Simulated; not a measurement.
# NaSi: results and run times by method

NaSi has 2 atoms, and is taken here as neutral and with spin multiplicity 2. A run at the B2PLYP/def2-QZVPP level (128 basis functions) finished in 21 s, on 1 thread of an Arm Neoverse V2. Every run below took under five minutes.

Neighbour distances: Na–Si 2.70 Å. Single points, computed with an electronic-structure code. Settings: def2-QZVPP (128 functions); unrestricted. Each one ran with 1 thread of an Arm Neoverse V2.

| Method | Energy (hartree) | Wall time | Notes |
| --- | --- | --- | --- |
| BLYP | −451.71700 | 30 s |  |
| PBE | −451.44721 | 35 s |  |
| B97M-V | −451.58701 | 86 s |  |
| r²SCAN | −451.65200 | 77 s |  |
| HF | −450.73738 | 13 s |  |
| B3LYP | −451.74205 | 33 s |  |
| PBE0 | −451.48472 | 29 s |  |
| ωB97M-V | −451.66286 | 58 s |  |
| B2PLYP | −451.46601 | 21 s | 10 frozen orbitals |

No ratio to PBE is drawn for the higher levels, because of searches for a lower state. ⟨S²⟩ of the unrestricted determinant reaches 1.74, against 0.75 for a pure spin state.

The B2PLYP run was launched with `dft run in.yaml --threads 1 --pin off --events-out ev --progress --plain --max-ram 2393MiB`.

Times are wall-clock times, each measured once on a host shared with other jobs, which makes it rough. The times of the program are those of a development build of December 2026. Unless noted, its times include a search for a lower state from other starts. The results hold for the settings shown, and need not be converged.
